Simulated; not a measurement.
# How long does MP2 take for Cu2Zn5?

Cu2Zn5 has 7 atoms, and is taken here as neutral and with spin multiplicity 1. A run at the MP2/def2-SVP level (217 basis functions) needed 23 s, on 4 threads of an Arm Neoverse N1, building on an earlier run. Every run below took under a minute.

Neighbour distances: Cu–Zn 2.42 to 2.51 Å, Cu–Cu 2.29 Å. Single points, computed with an electronic-structure code. Settings: no search from other starts; started from an earlier run. Each run used 4 threads of an Arm Neoverse N1.

| Method | Basis | Energy (hartree) | Correlation energy (hartree) | HOMO–LUMO gap (eV) | Wall time | Notes |
| --- | --- | --- | --- | --- | --- | --- |
| LDA | def2-TZVP (330 functions) | −12158.18537 | – | 1.57 | 9.5 s |  |
| BLYP-D4 | def2-TZVP (330 functions) | −12178.81212 | – | 1.54 | 20 s |  |
| r²SCAN-D4 | def2-TZVP (330 functions) | −12178.00806 | – | 1.66 | 37 s |  |
| PBE0-D4 | def2-TZVP (330 functions) | −12176.37306 | – | 2.53 | 51 s |  |
| MP2 | def2-SVP (217 functions) | −12167.33882 | −2.16162 | – | 23 s | 63 frozen orbitals |

No ratio to LDA/def2-TZVP is drawn for r²SCAN-D4/def2-TZVP, PBE0-D4/def2-TZVP or MP2/def2-SVP, because of different settings or a start from an earlier run.

The MP2/def2-SVP run was launched with `dft run in.yaml --threads 4 --pin off --events-out ev --progress --plain --max-ram 8704MiB`.

Each time is the wall time of a single run on a shared host, where other jobs can slow it. The times of the program are those of a development build of December 2026. Results belong to these settings; their convergence is not shown here.
